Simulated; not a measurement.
# How long does RPA@HF take for EuCl6?

EuCl6 has 7 atoms, and is taken here with a charge of −3 and with spin multiplicity 7, which need not be its ground state. A run at the RPA@HF/def2-mTZVP level (201 basis functions) took 70 s, on 4 threads of an AMD EPYC 9R45 (Zen 5). Every run below took under five minutes.

Neighbour distances: Eu–Cl 2.79 Å. Single points, run with an electronic-structure code. Settings: unrestricted; core potential. Hardware for each run: 4 threads of an AMD EPYC 9R45 (Zen 5).

| Method | Basis | Energy (hartree) | Correlation energy (hartree) | Wall time | Notes |
| --- | --- | --- | --- | --- | --- |
| PBE-D4 | def2-TZVP (315 functions) | −3470.90243 | – | 12 s | no search from other starts; started from an earlier run |
| revPBE-D4 | def2-TZVP (315 functions) | −3471.58371 | – | 12 s | no search from other starts; started from an earlier run |
| r²SCAN-D4 | def2-TZVP (315 functions) | −3471.80685 | – | 40 s | no search from other starts; started from an earlier run; also forces |
| PBE0-D4 | def2-TZVP (315 functions) | −3471.04331 | – | 84 s | no search from other starts; started from an earlier run |
| MP2 | def2-TZVP (315 functions) | −3467.83107 | −2.06170 | 67 s | 34 frozen orbitals; no search from other starts; started from an earlier run |
| RPA@HF | def2-mTZVP (201 functions) | −3467.48525 | −1.74439 | 70 s | 34 frozen orbitals |

No ratio to PBE-D4/def2-TZVP is drawn for the higher levels, because of different settings or a start from an earlier run. The highest filled level lies above zero in at least one run, where the extra charge is then held only by the finite basis. ⟨S²⟩ of the unrestricted determinant reaches 12.25, against 12.00 for a pure spin state.

The RPA@HF/def2-mTZVP run was launched with `dft run in.yaml --threads 4 --pin off --events-out ev --progress --plain --max-ram 6963MiB`.

Each time is the wall time of a single run on a host shared with other jobs, which makes it rough. The program was a development build of December 2026, and later builds may differ in speed. Unless noted, its times include a search for a lower state from other starts. Results belong to these settings; their convergence is not shown here.
